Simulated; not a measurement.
# Timings for VCd35Se36: PBE, HSE06 and more

The system is a supercell of composition VCd35Se36. A run at the HSE06 level (72 atoms, 1×1×1 k mesh) took 80 s, on one NVIDIA H100 GPU and 4 threads of an AMD EPYC 7R13 (Zen 3), building on an earlier run.

Cell: 72 atoms, edges of 13.021, 13.021 and 14.156 Å, angles of 90°, 90° and 120°, 28.87 Å³ per atom. Single points with forces, run with an electronic-structure code. Settings: spin-polarised; total moment held. Hardware for each run: one NVIDIA H100 GPU and 4 threads of an AMD EPYC 7R13 (Zen 3).

| Method | Basis | k mesh | Gap (eV) | Largest force (eV/Å) | Net moment (μB) | Wall time | Notes |
| --- | --- | --- | --- | --- | --- | --- | --- |
| PBE | PAW (an earlier set), 420 eV | 1×1×1 | 0.01 | 0.243 | 1.00 | 5.9 s | started from an earlier run |
| r²SCAN | PAW (an earlier set), 500 eV | 1×1×1 shifted | 0.23 | 0.337 | 1.00 | 19 s |  |
| HSE06 | PAW (an earlier set), 420 eV | 1×1×1 | – | 0.218 | – | 80 s | started from an earlier run; also populations, field gradients and analysis of states |

No ratio to PBE is drawn for r²SCAN or HSE06, since the runs differ in settings. At one k point in this cell, the results of HSE06 may be off.

Times are wall-clock times, each measured once on a host shared with other jobs, which makes it rough. Other jobs may have used the GPU too. The times of the program are those of a development build of December 2026. With spin, its times can include a search for a lower state. Gaps lie between the cell's highest filled and lowest empty level on the k mesh. Some runs may not have reached the lowest state. Results belong to these settings; their convergence is not shown here.
